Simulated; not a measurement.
# The cost of calculations on CH3F3Ge

CH3F3Ge has 8 atoms, and is taken here with a charge of +1 and with spin multiplicity 2. A run at the PBE0-D4/def2-TZVP level (190 basis functions) needed 7.5 s, on 4 threads of an Arm Neoverse N1, building on an earlier run. Every run below took under a minute.

Neighbour distances: Ge–C 2.00 Å, C–F 1.34 Å, Ge–H 1.53 Å. Single points, run with an electronic-structure code. Settings: def2-TZVP (190 functions); unrestricted; no search from other starts; started from an earlier run. Hardware for each run: 4 threads of an Arm Neoverse N1.
- PBE-D4: 5.5 s; energy −2415.52728 hartree
- r²SCAN-D4: 11 s; energy −2416.01229 hartree
- PBE0-D4: 7.5 s; energy −2415.56619 hartree

No ratio to PBE-D4 is drawn for r²SCAN-D4 or PBE0-D4, because of a start from an earlier run.

The PBE0-D4 run was launched with `dft run in.yaml --threads 4 --pin off --events-out ev --progress --plain --max-ram 3916MiB`.

Times are wall-clock times, each measured once on a host shared with other jobs, which makes it rough. The times of the program are those of a development build of December 2026. Results belong to these settings; their convergence is not shown here.
